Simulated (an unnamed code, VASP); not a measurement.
Zn2SeS: PBEsol and r²SCAN

The system is a crystal of composition Zn2SeS. A relaxation of cell and atoms at the r²SCAN+rVV10 level (8 atoms, 6×6×4 k mesh) took 1.8 min in the unnamed code, on 4 threads of an Arm Neoverse V1.

Starting cell: 8 atoms, space group Cmcm, edges of 6.164, 6.164 and 5.161 Å, angles of 90°, 90° and 127.4°, 19.48 Å³ per atom. Relaxation of cell and atoms, computed with the unnamed code. Settings: plane waves to 500 eV with PAW; a 6×6×4 k mesh; no spin polarisation. r²SCAN+rVV10 took 1.8 min on 4 threads of an Arm Neoverse V1. Result: relaxed volume 19.84 Å³/atom, no gap.

The cell is the same as at the start above. Single point with forces, stress and fields on a grid, computed with VASP 6.6.1. Settings: plane waves to 500 eV with PAW (S, Se, Zn); a 4×4×4 k mesh; no spin polarisation; PBEsol. Result: no gap, pressure 0.2 GPa, largest force 0.028 eV/Å.

The r²SCAN+rVV10 run was launched with:
    dft run input.yaml --threads 4 --pin off --max-ram 4608MiB --backend cpu --events-out ev --progress --plain --runs-dir out

Each time is the wall time of a single run on a host shared with other jobs, which makes it rough. The times of the unnamed code are those of a development build of December 2026. The results hold for the settings shown, and need not be converged.
